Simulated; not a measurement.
How long does MP2 take for Al4N4H4Cl4?

Al4N4H4Cl4 has 16 atoms, and is taken here as neutral and with spin multiplicity 1. A run at the MP2/def2-SVP level (220 basis functions) finished in 8.5 s, on 4 threads of an Arm Neoverse V1, building on an earlier run. Every run below took under a minute.

Neighbour distances: Al–Cl 2.11 Å, Al–Al 2.74 Å, Al–N 1.94 Å, N–H 1.02 Å. Single points, computed with an electronic-structure code. Settings: no search from other starts. Each run used 4 threads of an Arm Neoverse V1.

Method     Basis                      Energy (hartree)  Correlation energy (hartree)  HOMO–LUMO gap (eV)  Wall time  Notes
PBE-D4     def2-SVP (220 functions)   −3030.09178       –                             5.18                6.5 s      started from an earlier run
r²SCAN-D4  def2-TZVP (444 functions)  −3032.54592       –                             5.83                36 s       started from an earlier run
HF         STO-3G (96 functions)      −2992.64891       –                             16.85               0.95 s
PBE0-D4    def2-SVP (220 functions)   −3030.36139       –                             7.39                9.5 s      started from an earlier run
MP2        def2-SVP (220 functions)   −3026.93470       −1.42429                      –                   8.5 s      44 frozen orbitals; started from an earlier run

No ratio to PBE-D4/def2-SVP is drawn for r²SCAN-D4/def2-TZVP, PBE0-D4/def2-SVP or MP2/def2-SVP, because of different settings or a start from an earlier run.

The MP2/def2-SVP run was launched with:
    dft run in.yaml --threads 4 --pin off --events-out ev --progress --plain --max-ram 6963MiB

Each time is the wall time of a single run on a shared host, where other jobs can slow it. The times of the program are those of a development build of December 2026. The results hold for the settings shown, and need not be converged.
